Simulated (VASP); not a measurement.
# What PBE and HSE06 cost for SiF3

The system is a crystal of composition SiF3. A run at the HSE06 level (8 atoms, 3×3×2 k mesh) finished in 29 min in VASP, with 1 MPI rank on an AMD EPYC (Zen 5).

Cell: 8 atoms, space group C2/m, edges of 5.063, 5.063 and 5.748 Å, angles of 80.8°, 80.8° and 119.8°, 15.16 Å³ per atom. Single points with forces, stress and fields on a grid, computed with VASP 6.6.1. Settings: no spin polarisation.
- PBE (plane waves to 600 eV with PAW (F, Si); 4×4×4 mesh): 2.4 min with 1 MPI rank on an Intel Xeon Platinum 8481C (Sapphire Rapids); gap 6.13 eV, pressure 6.4 GPa, largest force 20.019 eV/Å
- HSE06 (plane waves to 520 eV with PAW (F, Si); 3×3×2 mesh): 29 min with 1 MPI rank on an AMD EPYC (Zen 5); gap 8.04 eV, pressure 3.2 GPa, largest force 21.148 eV/Å

No ratio is drawn from the two times, since the runs differ in hardware and settings. The forces show that the atoms are well away from equilibrium. The time of HSE06 includes a first step with PBE, which took 29 s.

Each step of the HSE06 run was launched with `mpirun -np 1 vasp_std > vasp.out`.

Each time is the wall time of a single run on a host shared with other jobs, which makes it rough. Gaps are read on the k mesh, which can miss the band edges. Results belong to these settings; their convergence is not shown here.
